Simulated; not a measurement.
# Timings for AlSiH5O: HF and r²SCAN

AlSiH5O has 8 atoms, and is taken here as neutral and with spin multiplicity 1. A run at the r²SCAN-D4/def2-SVP level (75 basis functions) needed 0.84 s, on 1 thread of an AMD EPYC 9R45 (Zen 5). Every run below took under ten seconds.

Neighbour distances: Si–O 1.64 Å, Al–O 1.68 Å, Si–H 1.46 Å. No bond of normal length joins AlSiH3O, H and H, which come within 0.85 Å. Single points, run with an electronic-structure code. Each one ran with 1 thread of an AMD EPYC 9R45 (Zen 5).

| Method | Basis | Energy (hartree) | HOMO–LUMO gap (eV) | Wall time | Notes |
| --- | --- | --- | --- | --- | --- |
| r²SCAN-D4 | def2-SVP (75 functions) | −609.85420 | 4.15 | 0.84 s | no search from other starts |
| HF | STO-3G (28 functions) | −601.32304 | – | 0.10 s |  |

No cost ratio is given, since the runs differ in settings.

The r²SCAN-D4/def2-SVP run was launched with `dft run input.yaml --threads 1 --pin off --max-ram 2610MiB --events-out events.jsonl --progress --plain --runs-dir runs`.

Each time is the wall time of a single run on a shared host, where other jobs can slow it. The program was a development build of December 2026, and later builds may differ in speed. Unless noted, its times include a search for a lower state from other starts. Results belong to these settings; their convergence is not shown here.
